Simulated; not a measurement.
Timings for In3N2: PBE, CCSD(T) and more

In3N2 has 5 atoms, and is taken here as neutral and with spin multiplicity 2. A run at the CCSD(T)/def2-SVP level (106 basis functions) needed 69 s, on 4 threads of an Arm Neoverse V1, building on an earlier run. Every run below took under five minutes.

Neighbour distances: In–In 3.02 Å, In–N 2.48 Å, N–N 1.12 Å. Single points, run with an electronic-structure code. Settings: unrestricted; no search from other starts. Each run used 4 threads of an Arm Neoverse V1.

Method     Basis                      Energy (hartree)  Correlation energy (hartree)  Dipole (D)  Wall time  Notes
BLYP-D4    def2-TZVP (212 functions)  −679.90775        –                             –           6.5 s      core potential; started from an earlier run
PBE-D4     def2-TZVP (212 functions)  −679.91541        –                             1.48        7.0 s      core potential; started from an earlier run; also forces
r²SCAN-D4  def2-TZVP (212 functions)  −680.15701        –                             –           20 s       core potential; started from an earlier run
HF         STO-3G (91 functions)      −17155.98160      –                             –           9.5 s
B3LYP-D4   def2-TZVP (212 functions)  −680.22648        –                             –           13 s       core potential; started from an earlier run
PBE0-D4    def2-TZVP (212 functions)  −679.88312        –                             –           14 s       core potential; started from an earlier run
MP2        def2-TZVP (212 functions)  −677.80832        −1.18408                      –           34 s       14 frozen orbitals; core potential; started from an earlier run
RPA@PBE    def2-TZVP (212 functions)  −678.23764        −1.69966                      –           16 s       14 frozen orbitals; core potential; started from an earlier run
CCSD(T)    def2-SVP (106 functions)   −677.06233        −0.58482                      –           69 s       14 frozen orbitals; core potential; started from an earlier run

No ratio to PBE-D4/def2-TZVP is drawn for the higher levels, since the runs differ in settings. ⟨S²⟩ of the unrestricted determinant reaches 1.17, against 0.75 for a pure spin state.

The CCSD(T)/def2-SVP run was launched with:
    dft run in.yaml --threads 4 --pin off --events-out ev --progress --plain --max-ram 4787MiB

Times are wall-clock times, each measured once on a host shared with other jobs, which makes it rough. The program was a development build of December 2026, and later builds may differ in speed. Results belong to these settings; their convergence is not shown here.
